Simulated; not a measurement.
# Timings for OsB6: PBE, MP2 and more

OsB6 has 7 atoms, and is taken here with a charge of −1 and with spin multiplicity 2. A run at the MP2/def2-TZVPD level (265 basis functions) took 44 s, on 4 threads of an Intel Xeon at 2.5 GHz, building on an earlier run.

Neighbour distances: Os–B 1.96 to 2.25 Å, B–B 1.58 to 1.88 Å. Single points, computed with an electronic-structure code. Settings: def2-TZVPD (265 functions); unrestricted; no search from other starts; core potential; started from an earlier run. Hardware for each run: 4 threads of an Intel Xeon at 2.5 GHz.

| Method | Energy (hartree) | Correlation energy (hartree) | Wall time | Notes |
| --- | --- | --- | --- | --- |
| PBE-D4 | −239.54229 | – | 50 s | also forces |
| r²SCAN-D4 | −239.65216 | – | 1.8 min |  |
| CAM-B3LYP-D4 | −239.46487 | – | 1.9 min |  |
| PBE0-D4 | −239.47257 | – | 1.9 min |  |
| PBE-QIDH | −239.27578 | – | 2.5 min | 6 frozen orbitals |
| MP2 | −238.80230 | −1.08312 | 44 s | 6 frozen orbitals |

No ratio to PBE-D4 is drawn for the higher levels, since the runs differ in settings. ⟨S²⟩ of the unrestricted determinant reaches 2.68, against 0.75 for a pure spin state.

The MP2 run was launched with `dft run in.yaml --threads 4 --pin off --events-out ev --progress --plain --max-ram 4787MiB`.

Times are wall-clock times, each measured once on a shared host, where other jobs can slow it. The times of the program are those of a development build of December 2026. The results hold for the settings shown, and need not be converged.
